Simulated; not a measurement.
# C2HF3Hf: results and run times by method

C2HF3Hf has 7 atoms, and is taken here with a charge of −1 and with spin multiplicity 2. A run at the PBE0/def2-TZVPD level (246 basis functions) needed 75 s, on 2 threads of an Arm Neoverse V2. Every run below took under five minutes.

Neighbour distances: Hf–F 1.90 Å, Hf–C 2.17 Å, C–C 1.23 Å, C–H 1.08 Å. Single point, run with an electronic-structure code. Settings: def2-TZVPD (246 functions); unrestricted; no search from other starts; core potential. PBE0 took 75 s on 2 threads of an Arm Neoverse V2. Result: energy −424.33788 hartree.

Another geometry was used too. Neighbour distances: Hf–F 1.89 Å, Hf–C 2.17 Å, C–C 1.21 Å, C–H 1.07 Å. Single point, computed with an electronic-structure code. Settings: def2-TZVP (201 functions); unrestricted; core potential. PBE-D4 took 3.3 min on 4 threads of an Arm Neoverse V1. Result: energy −424.37393 hartree.

The PBE0/def2-TZVPD run was launched with `dft run input.yaml --threads 2 --pin off --max-ram 5220MiB --events-out events.jsonl --progress --plain --runs-dir runs`.

Times are wall-clock times, each measured once on a shared host, where other jobs can slow it. The times of the program are those of a development build of December 2026. Unless noted, its times include a search for a lower state from other starts. Results belong to these settings; their convergence is not shown here.
